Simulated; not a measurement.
# Ti12C8O2F6 at 2 levels of theory: results, times and hardware

The system is a sheet of composition Ti12C8O2F6. A run at the r²SCAN level (28 atoms, 7×7×1 k mesh) took 33 s, on 8 threads of an Intel Xeon Platinum 8559C (Emerald Rapids). Every run below took under a minute.

Cell: 28 atoms, edges of 6.120, 6.120 and 38.000 Å, angles of 90°, 90° and 120°. Single points, run with an electronic-structure code. Settings: a 7×7×1 k mesh; no spin polarisation. Hardware for each run: 8 threads of an Intel Xeon Platinum 8559C (Emerald Rapids).

| Method | Basis | Gap (eV) | Wall time |
| --- | --- | --- | --- |
| PBE | PAW, 420 eV | none | 16 s |
| r²SCAN | PAW, 500 eV | none | 33 s |

No cost ratio is given, since the runs differ in settings.

The r²SCAN run was launched with `dft run input.yaml --threads 8 --pin off --max-ram 24576MiB --backend cpu --events-out ev --progress --plain --runs-dir out`.

Each time is the wall time of a single run on a shared host, where other jobs can slow it. The times of the program are those of a development build of December 2026. Results belong to these settings; their convergence is not shown here.
